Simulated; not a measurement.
# Timings for C2H5ClSSi: PBE, CCSD(T) and more

C2H5ClSSi (SMILES C=C(Cl)S[SiH3]) has 10 atoms, and is taken here as neutral and with spin multiplicity 1. A run at the CCSD(T)/def2-TZVPP level (258 basis functions) finished in 2.2 min, on 4 threads of an Arm Neoverse V1.

Neighbour distances include: Si–S 2.15 Å, C–Cl 1.73 Å, C–S 1.76 Å, C–C 1.33 Å. Single points, run with an electronic-structure code. Each one ran with 4 threads of an Arm Neoverse V1.

| Method | Basis | Energy (hartree) | Correlation energy (hartree) | HOMO–LUMO gap (eV) | Dipole (D) | Wall time | Notes |
| --- | --- | --- | --- | --- | --- | --- | --- |
| PBE-D4 | def2-TZVPP (258 functions) | −1226.55451 | – | 4.33 | 0.66 | 2.8 s | also forces |
| r²SCAN-D4 | def2-TZVPP (258 functions) | −1227.03029 | – | 4.73 | 0.71 | 5.5 s | also forces |
| B3LYP-D4 | def2-TZVPP (258 functions) | −1227.23303 | – | 5.94 | 0.70 | 6.0 s | also forces |
| PBE0-D4 | def2-TZVPP (258 functions) | −1226.65879 | – | 6.37 | – | 3.7 s |  |
| ωB97X-V | def2-TZVPP (258 functions) | −1226.96189 | – | 10.79 | – | 9.0 s |  |
| B2PLYP | def2-TZVPP (258 functions) | −1226.70766 | – | – | – | 6.0 s | 17 frozen orbitals |
| MP2 | def2-QZVPP (474 functions) | −1225.57811 | −0.88036 | – | – | 25 s | 17 frozen orbitals |
| CCSD(T) | def2-TZVPP (258 functions) | −1225.57626 | −0.91485 | – | – | 2.2 min | 17 frozen orbitals |

At the same numerical settings on the same kind of machine, r²SCAN-D4/def2-TZVPP took about 2.0 times as long as PBE-D4/def2-TZVPP, and B3LYP-D4/def2-TZVPP about 2.2 times. No ratio to PBE-D4/def2-TZVPP is drawn for the other higher levels, since the runs differ in settings.

The CCSD(T)/def2-TZVPP run was launched with `dft run in.yaml --threads 4 --pin off --events-out ev --progress --plain --max-ram 10444MiB`.

Times are wall-clock times, each measured once on a host shared with other jobs, which makes it rough. The program was a development build of December 2026, and later builds may differ in speed. Unless noted, its times include a search for a lower state from other starts. Results belong to these settings; their convergence is not shown here.
